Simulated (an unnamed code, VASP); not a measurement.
# What r²SCAN cost for Zr9Ti8N8O18

The system is an interface cell of composition Zr9Ti8N8O18. A relaxation of the atoms at the r²SCAN+rVV10 level (43 atoms, 9×9×1 k mesh) finished in 50 s in the unnamed code, on one NVIDIA H100 GPU and 4 threads of an AMD EPYC 7R13 (Zen 3).

Starting cell: 43 atoms, edges of 6.220, 6.220 and 25.360 Å, angles of 90°, 90° and 120°. Relaxation of the atoms, computed with the unnamed code. Settings: plane waves to 500 eV with PAW (an earlier set); a 9×9×1 k mesh; no spin polarisation. r²SCAN+rVV10 took 50 s on one NVIDIA H100 GPU and 4 threads of an AMD EPYC 7R13 (Zen 3). Result: gap 0.36 eV.

Another structure of this composition: 43 atoms, edges of 6.266, 6.266 and 25.231 Å, angles of 90°, 90° and 120°. Single point with forces and stress, run with VASP 6.6.1. Settings: plane waves to 520 eV with PAW (N, O, Ti_sv, Zr_sv); a 4×4×1 k mesh; no spin polarisation; PBE. Result: no gap, largest force 0.053 eV/Å.

Times are wall-clock times, each measured once on a host shared with other jobs, which makes it rough. Other jobs may have used the GPU too. The times of the unnamed code are those of a development build of December 2026. Gaps lie between the cell's highest filled and lowest empty level on the k mesh. Results belong to these settings; their convergence is not shown here.
